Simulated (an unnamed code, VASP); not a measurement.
How long does HSE06 take for W16S30?

The system is a slab of composition W16S30. A run at the HSE06 level (46 atoms, 1×1×1 k mesh) took 9.1 min in the unnamed code, on 7 threads of an Arm Neoverse V2.

Cell: 46 atoms, edges of 12.581, 12.581 and 18.000 Å, angles of 90°, 90° and 120°. Single points with forces and stress, run with VASP 6.6.1. Settings: a 1×1×1 k mesh; no spin polarisation.

Method  Basis                  Gap (eV)  Largest force (eV/Å)  Hardware                                             Notes
PBEsol  PAW (S, W_sv), 400 eV  1.32      0.024                 1 MPI rank, AMD EPYC 7R13 (Zen 3)                    also fields on a grid
r²SCAN  PAW (S, W_sv), 440 eV  1.41      0.163                 1 × NVIDIA H100 + 1 MPI rank, AMD EPYC 7R13 (Zen 3)

The cell is the same as above. Single points with forces, populations and analysis of states, run with the unnamed code. Settings: a 1×1×1 k mesh; no spin polarisation. Each one ran with 7 threads of an Arm Neoverse V2.

Method  Basis        Gap (eV)  Largest force (eV/Å)  Wall time
r²SCAN  PAW, 500 eV  1.41      0.143                 63 s
HSE06   PAW, 420 eV  1.86      0.120                 9.1 min

No cost ratio is given, since the runs differ in settings.

The HSE06 run was launched with:
    dft run in.yaml --threads 7 --pin off --max-ram 13300MiB --runs-dir r --events-out ev --progress --plain

Times are wall-clock times, each measured once on a shared host, where other jobs can slow it. The times of the unnamed code are those of a development build of December 2026. Gaps lie between the cell's highest filled and lowest empty level on the k mesh. Results belong to these settings; their convergence is not shown here.
